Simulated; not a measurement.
How long does B2PLYP take for C36H20Se9?

C36H20Se9 (SMILES c1c[se]c(-c2ccc(-c3ccc(-c4ccc(-c5ccc(-c6ccc(-c7ccc(-c8ccc(-c9ccc[se]9)[se]8)[se]7)[se]6)[se]5)[se]4)[se]3)[se]2)c1) has 65 atoms, and is taken here as neutral and with spin multiplicity 3, which need not be its ground state. A run at the B2PLYP/def2-SVPD level (1249 basis functions) needed 3.4 min, on one NVIDIA H100 GPU and 11 threads of an AMD EPYC 7R13 (Zen 3). Every run below took under five minutes.

Neighbour distances: C–Se 1.87 to 1.90 Å, C–C 1.38 to 1.44 Å, C–H 1.10 Å. Single points, computed with an electronic-structure code. Settings: def2-TZVP (1668 functions); unrestricted; no search from other starts; density fitting. Hardware for each run: one NVIDIA H100 GPU and 11 threads of an AMD EPYC 7R13 (Zen 3).

Method   Energy (hartree)  Wall time  Notes
PBE-D4   −22993.41659      18 s       started from an earlier run
PBE0-D4  −22994.13175      61 s

No ratio is drawn from the two times, since the runs differ in settings.

Another geometry was used too. Neighbour distances: C–Se 1.81 to 2.05 Å, C–C 1.29 to 1.54 Å, C–H 1.05 to 1.21 Å. The geometry need not be a minimum. Single point with forces, computed with an electronic-structure code. Settings: def2-SVPD (1249 functions); unrestricted; no search from other starts; density fitting. B2PLYP (117 frozen orbitals) took 3.4 min on one NVIDIA H100 GPU and 11 threads of an AMD EPYC 7R13 (Zen 3). Result: energy −22989.11527 hartree.

⟨S²⟩ of the unrestricted determinant reaches 2.41, against 2.00 for a pure spin state.

The B2PLYP/def2-SVPD run was launched with:
    dft run in.yaml --threads 11 --pin off --events-out ev --progress --plain --max-ram 110592MiB --backend cuda --devices 0, --max-vram 75GiB

Each time is the wall time of a single run on a shared host, where other jobs can slow it. The times of the program are those of a development build of December 2026. The results hold for the settings shown, and need not be converged.
